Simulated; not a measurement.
# Timings for K4ScTl3: PBE and r²SCAN

The system is a crystal of composition K4ScTl3. A run at the r²SCAN level (8 atoms, 8×8×2 k mesh) needed 5.3 min, on 1 thread of an Intel Xeon at 2.7 GHz.

Starting cell: 8 atoms, space group P4/mmm, edges of 5.051, 5.051 and 10.107 Å, angles of 90°, 32.24 Å³ per atom. Relaxation of cell and atoms, computed with an electronic-structure code. Settings: plane waves to 420 eV with PAW; a 3×3×2 k mesh; no spin polarisation. PBE took 61 s on 1 thread of an Intel Xeon at 2.7 GHz. Result: relaxed volume 48.87 Å³/atom, no gap.

Another cell: 8 atoms, space group P4/mmm, edges of 4.676, 4.676 and 15.015 Å, angles of 90°, 41.03 Å³ per atom. Single point with forces, stress and populations, run with an electronic-structure code. Settings: plane waves to 500 eV with PAW; an 8×8×2 k mesh; spin-polarised. r²SCAN took 5.3 min on 1 thread of an Intel Xeon at 2.7 GHz. Result: no gap, pressure −0.5 GPa, largest force 0.094 eV/Å, net moment 0.94 μB.

The r²SCAN run was launched with `dft run input.yaml --threads 1 --pin off --max-ram 2560MiB --backend cpu --events-out ev --progress --plain --runs-dir out`.

Each time is the wall time of a single run on a host shared with other jobs, which makes it rough. The program was a development build of December 2026, and later builds may differ in speed. With spin, its times can include a search for a lower state. Some runs may not have reached the lowest state. Results belong to these settings; their convergence is not shown here.
